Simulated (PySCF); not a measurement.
# Timings for C7H6O3: KT3 and PBE0

C7H6O3 (SMILES CC(=O)c1cccoc1=O) has 16 atoms, and is taken here as neutral and with spin multiplicity 1. A TDDFT calculation at the PBE0/def2-SVPD level (257 basis functions) finished in 43 s in PySCF, on 1 thread of an Arm Neoverse V2.

Neighbour distances: C–O 1.20 to 1.39 Å, C–C 1.35 to 1.50 Å, C–H 1.08 to 1.09 Å. TDDFT calculations with polarisability, computed with PySCF 2.14.0 (with in-house routines). Settings: density fitting. Hardware for each run: 1 thread of an Arm Neoverse V2.
- KT3 (ANO-RCC-VDZP, 170 functions; 6 singlets; Tamm–Dancoff; continuum solvent, cyclohexane): 24 s; lowest singlet excitation 2.90 eV, HOMO–LUMO gap 2.83 eV
- PBE0 (def2-SVPD, 257 functions; 6 singlets and 2 triplets): 43 s; lowest singlet excitation 3.43 eV, HOMO–LUMO gap 4.76 eV

No cost ratio is given, since the runs differ in settings.

Each time is the wall time of a single run on a host shared with other jobs, which makes it rough. Results belong to these settings; their convergence is not shown here.
